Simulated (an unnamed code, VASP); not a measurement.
# What r²SCAN cost for K2SnBr4

The system is a crystal of composition K2SnBr4. A relaxation of cell and atoms at the r²SCAN+rVV10 level (7 atoms, 6×6×6 k mesh) took 4.5 min in the unnamed code, on 4 threads of an Arm Neoverse V1.

Starting cell: 7 atoms, space group R-3m, edges of 12.741 Å, angles of 24.6°, 45.13 Å³ per atom. Relaxation of cell and atoms, run with the unnamed code. Settings: plane waves to 500 eV with PAW; a 6×6×6 k mesh; no spin polarisation. r²SCAN+rVV10 took 4.5 min on 4 threads of an Arm Neoverse V1. Result: relaxed volume 32.83 Å³/atom, gap 3.20 eV.

The cell is the same as at the start above. Single point with forces, stress and fields on a grid, run with VASP 6.6.1. Settings: plane waves to 500 eV with PAW (Br, K_sv, Sn_d); a 6×6×6 k mesh; no spin polarisation; PBEsol with 1 MPI rank on an Intel Xeon. Result: gap 3.10 eV, pressure 0.0 GPa, largest force 0.015 eV/Å.

The r²SCAN+rVV10 run was launched with `dft run input.yaml --threads 4 --pin off --max-ram 4608MiB --backend cpu --events-out ev --progress --plain --runs-dir out`.

Each time is the wall time of a single run on a shared host, where other jobs can slow it. The times of the unnamed code are those of a development build of December 2026. Gaps are read on the k mesh, which can miss the band edges. Results belong to these settings; their convergence is not shown here.
